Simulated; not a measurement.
# BSi2ClF: results and run times by method

BSi2ClF (SMILES F[B][Si](=[Si])Cl) has 5 atoms, and is taken here as neutral and with spin multiplicity 2. A run at the r²SCAN-D4/def2-SVP level (82 basis functions) finished in 8.4 s, on 1 thread of an Intel Xeon Platinum 8488C (Sapphire Rapids). Every run below took under ten seconds.

Neighbour distances: Si–Cl 2.20 Å, Si–Si 2.21 Å, B–Si 1.87 Å, B–F 1.32 Å. Single points, computed with an electronic-structure code. Settings: unrestricted. Each run used 1 thread of an Intel Xeon Platinum 8488C (Sapphire Rapids).
- r²SCAN-D4 (def2-SVP, 82 functions; no search from other starts): 8.4 s; energy −1163.24779 hartree
- HF (STO-3G, 37 functions): 3.6 s; energy −1148.12260 hartree

No cost ratio is given, since the runs differ in settings. ⟨S²⟩ of the unrestricted determinant reaches 1.51, against 0.75 for a pure spin state.

The r²SCAN-D4/def2-SVP run was launched with `dft run input.yaml --threads 1 --pin off --max-ram 2610MiB --events-out events.jsonl --progress --plain --runs-dir runs`.

Each time is the wall time of a single run on a shared host, where other jobs can slow it. The program was a development build of December 2026, and later builds may differ in speed. Unless noted, its times include a search for a lower state from other starts. The results hold for the settings shown, and need not be converged.
